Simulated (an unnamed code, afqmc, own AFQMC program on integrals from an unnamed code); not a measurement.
How long does AFQMC/CISD take for CB?

CB has 2 atoms, and is taken here as neutral and with spin multiplicity 4, which need not be its ground state. A run at the AFQMC/CISD/cc-pVTZ level (60 basis functions) needed 3.4 min in afqmc, on one NVIDIA H100 GPU and 2 threads of an AMD EPYC 7R13 (Zen 3), building on an earlier run.

Neighbour distances: B–C 1.49 Å. Single points, run with the unnamed code.

Method               Basis                        Energy (hartree)  Correlation energy (hartree)  Hardware                                           Notes
LDA                  cc-pVTZ (60 functions)       −62.02695         –                             1 thread, AMD EPYC 9R45 (Zen 5)                    unrestricted
PBE                  cc-pVTZ (60 functions)       −62.59018         –                             1 thread, AMD EPYC 9R45 (Zen 5)                    unrestricted
r²SCAN               cc-pVTZ (60 functions)       −62.64453         –                             1 thread, AMD EPYC 9R45 (Zen 5)                    unrestricted
HF                   cc-pVTZ (60 functions)       −62.33588         –                             1 thread, AMD EPYC 9R45 (Zen 5)                    unrestricted
B3LYP                cc-pVTZ (60 functions)       −62.68680         –                             1 thread, AMD EPYC 9R45 (Zen 5)                    unrestricted
PBE0                 cc-pVTZ (60 functions)       −62.59534         –                             1 thread, AMD EPYC 9R45 (Zen 5)                    unrestricted
ωB97M-V              cc-pVTZ (60 functions)       −62.66115         –                             1 thread, AMD EPYC 9R45 (Zen 5)                    unrestricted
B2PLYP               cc-pVTZ (60 functions)       −62.62321         –                             1 thread, AMD EPYC 9R45 (Zen 5)                    2 frozen orbitals; unrestricted
MP2                  6-31++G** (38 functions)     −62.45276         −0.13180                      1 thread, Intel Xeon at 2.6 GHz                    2 frozen orbitals; unrestricted
RPA@PBE              cc-pVTZ (60 functions)       −62.65074         −0.33463                      1 thread, AMD EPYC 9R45 (Zen 5)                    2 frozen orbitals; unrestricted
FIC-NEVPT4(SD)(7,5)  cc-pVDZ (28 functions)       −62.47662         –                             1 thread, Intel Xeon at 2.6 GHz                    frozen core; restricted open-shell; no search from other starts
CCSD(T)              def2-TZVP (62 functions)     −62.53459         −0.19695                      1 thread, Intel Xeon at 2.6 GHz                    2 frozen orbitals; unrestricted
CCSD(T)              def2-QZVPPD (126 functions)  −62.54585         −0.20601                      1 × NVIDIA H100 + 1 thread, AMD EPYC 7R13 (Zen 3)  2 frozen orbitals; unrestricted
CCSDT(Q)             aug-cc-pVDZ (46 functions)   −62.50535         −0.17640                      1 × NVIDIA H100 + 1 thread, AMD EPYC 7R13 (Zen 3)  2 frozen orbitals; unrestricted
full CI              cc-pVDZ (28 functions)       −62.49815         –                             1 thread, Intel Xeon at 2.6 GHz                    2 frozen orbitals; restricted open-shell

No ratio to PBE/cc-pVTZ is drawn for the higher levels, because of different hardware or settings or searches for a lower state. The T1 diagnostic reaches 0.093, so coupled cluster is less dependable here than usual.

The geometry is the same as above. Single point, computed with afqmc (an in-house AFQMC program). Settings: cc-pVTZ (60 functions); unrestricted; 7 correlated electrons; integrals made beforehand. AFQMC/CISD (phaseless, with the CISD trial state; statistical error 0.16 millihartree; time includes a release of the constraint) took 3.4 min on one NVIDIA H100 GPU and 2 threads of an AMD EPYC 7R13 (Zen 3). Result: energy −62.53499 hartree.

The AFQMC/CISD/cc-pVTZ run was launched with:
    afqmc ham --method phaseless --trial cisd --walkers 3000 --populations 20 --least-time 60 --time-step 0.005 --steps-per-block 50 --equilibration-blocks 28 --max-blocks 4000 --target-error 0.00016 --factor-cut 1e-05 --start spin_pure --seed 9637 --release-times 0.24,0.51,0.99,1.62,2.4 --release-step 0.03 --release-every 3 --taylor-order 6

Times are wall-clock times, each measured once on a host shared with other jobs, which makes it rough. Other jobs may have used the GPU too. The unnamed code was a development build of December 2026. The results hold for the settings shown, and need not be converged.
